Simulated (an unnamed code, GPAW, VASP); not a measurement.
# The cost of calculations on CaF2

The system is a crystal of composition CaF2. A run at the G₀W₀@PBE level (3 atoms, 6×6×6 k mesh) needed 65 s in the unnamed code, on one NVIDIA H100 GPU and 4 threads of an AMD EPYC 7R13 (Zen 3).

Cell: 3 atoms, space group Fm-3m, edges of 3.846 Å, angles of 60°, 13.41 Å³ per atom. Single points, run with the unnamed code. Settings: no spin polarisation.

| Method | Basis | k mesh | Gap (eV) | Pressure (GPa) | Correlation energy (eV/atom) | Wall time | Hardware | Notes |
| --- | --- | --- | --- | --- | --- | --- | --- | --- |
| PBE | PAW, 420 eV | 6×6×6 | 7.38 | 3.3 | – | 0.34 s | 4 threads, Arm Neoverse V1 | also forces and stress |
| r²SCAN | PAW, 500 eV | 6×6×6 | 8.03 | 0.0 | – | 1.2 s | 2 threads, Arm Neoverse V1 | also forces and stress |
| HF | PAW, 420 eV | 6×6×6 | 19.07 | 3.9 | – | 29 s | 2 threads, Intel Xeon Platinum 8488C (Sapphire Rapids) | also forces, stress and bands on a path |
| HSE06 | PAW, 420 eV | 6×6×6 | 9.45 | 1.4 | – | 27 s | 2 threads, Intel Xeon Platinum 8488C (Sapphire Rapids) | also forces, stress and bands on a path |
| PBE0 | PAW, 420 eV | 6×6×6 | 10.21 | 1.2 | – | 27 s | 2 threads, Intel Xeon Platinum 8488C (Sapphire Rapids) | also forces, stress and bands on a path |
| RPA@PBE | norm-conserving potentials, 1320 eV | 4×4×4 | – | – | −12.801 | 57 s | 1 × NVIDIA H100 + 2 threads, AMD EPYC 7R13 (Zen 3) | response to 231 eV, extrapolated |
| G₀W₀@LDA | PAW, 420 eV | 4×4×4 | 10.50 | – | – | 7.8 s | 2 threads, Arm Neoverse V2 | 151 empty bands; screening to 140 eV; contour deformation |
| G₀W₀@PBE | PAW, 420 eV | 6×6×6 | 10.70 | – | – | 65 s | 1 × NVIDIA H100 + 4 threads, AMD EPYC 7R13 (Zen 3) | 547 empty bands; screening to 300 eV; contour deformation |
| G₀W₀@r²SCAN | PAW, 500 eV | 6×6×6 | 10.97 | – | – | 49 s | 1 × NVIDIA H100 + 4 threads, AMD EPYC 7R13 (Zen 3) | 298 empty bands; screening to 220 eV; contour deformation |

No ratio to PBE is drawn for the higher levels, since the runs differ in hardware and settings. From PBE to HSE06 the gap goes from 7.38 to 9.45 eV. The 10.50 eV of G₀W₀@LDA is a quasiparticle gap; its starting point has 7.00 eV.

Another cell: 3 atoms, space group Fm-3m, edges of 3.862 Å, angles of 60°, 13.58 Å³ per atom. Single points, run with VASP 6.6.1. Settings: no spin polarisation.

| Method | Basis | k mesh | Gap (eV) | Pressure (GPa) | Hardware | Notes |
| --- | --- | --- | --- | --- | --- | --- |
| PBE | PAW (Ca_sv, F), 520 eV | 6×6×6 | 7.28 | 2.5 | 1 MPI rank, AMD EPYC 7R43 (Zen 3) |  |
| r²SCAN | PAW (Ca_sv, F), 660 eV | 6×6×6 | 7.95 | −0.7 | 1 MPI rank, Intel Xeon Platinum 8559C (Emerald Rapids) |  |
| r²SCAN | PAW (Ca_sv, F), 520 eV | 6×6×6 | 7.95 | −0.5 | 1 × NVIDIA H100 + 1 MPI rank, AMD EPYC 7R13 (Zen 3) |  |
| HF | PAW (Ca_sv, F), 520 eV | 4×4×4 | 18.94 | 3.2 | 1 MPI rank, Intel Xeon Platinum 8375C (Ice Lake) |  |
| PBE0 | PAW (Ca_sv, F), 520 eV | 4×4×4 | 10.12 | 0.5 | 1 MPI rank, Intel Xeon Platinum 8488C (Sapphire Rapids) | also fields on a grid |
| G₀W₀@PBE | PAW (Ca_sv_GW, F_GW), 550 eV | 6×6×6 | 10.57 | – | 4 MPI ranks, Intel Xeon Platinum 8259CL (Cascade Lake) | 376 bands; screening to 250 eV |

From PBE to r²SCAN (GPU) the gap goes from 7.28 to 7.95 eV. The 10.57 eV of G₀W₀@PBE is a quasiparticle gap; its starting point has 7.29 eV.

Starting cell: 3 atoms, space group Fm-3m, edges of 3.846 Å, angles of 60°, 13.41 Å³ per atom. Relaxations of cell and atoms, computed with the unnamed code. Settings: no spin polarisation.

| Method | Basis | k mesh | Relaxed volume (Å³/atom) | Gap (eV) | Wall time | Hardware | Notes |
| --- | --- | --- | --- | --- | --- | --- | --- |
| r²SCAN | PAW, 500 eV | 8×8×8 | 13.41 | 8.03 | 3.8 s | 2 threads, Arm Neoverse V2 |  |
| HSE06 | PAW, 420 eV | 6×6×6 | 13.62 | 9.35 | 63 s | 2 threads, Intel Xeon Platinum 8488C (Sapphire Rapids) | also fields on a grid |

No ratio is drawn from the two times, since the runs differ in hardware and settings.

Cell: 3 atoms, space group Fm-3m, edges of 3.862 Å, angles of 60°, 13.58 Å³ per atom. Single points, computed with GPAW 26.7.0. Settings: plane waves to 600 eV with PAW; no spin polarisation.

| Method | k mesh | Gap (eV) | Hardware | Notes |
| --- | --- | --- | --- | --- |
| PBE | 7×7×7 | 7.31 | 1 thread, Intel Xeon Platinum 8581C (Emerald Rapids) | also stress |
| HF | 3×3×3 | 19.04 | 4 MPI ranks, Arm Neoverse V2 |  |
| G₀W₀@PBEsol | 4×4×4 | 10.29 | 1 thread, Intel Xeon Platinum 8581C (Emerald Rapids) | screening to 100 eV, extrapolated; plasmon pole |

No ratio to PBE is drawn for G₀W₀@PBEsol, since the runs differ in settings. The 10.29 eV of G₀W₀@PBEsol is a quasiparticle gap; its starting point has 7.09 eV.

The G₀W₀@PBEsol run was launched with `OMP_NUM_THREADS=1 python run.py`.

Times are wall-clock times, each measured once on a shared host, where other jobs can slow it. Other jobs may have used the GPU too. The unnamed code was a development build of December 2026, and later builds may differ in speed. Gaps are read on the k mesh, which can miss the band edges. The results hold for the settings shown, and need not be converged.
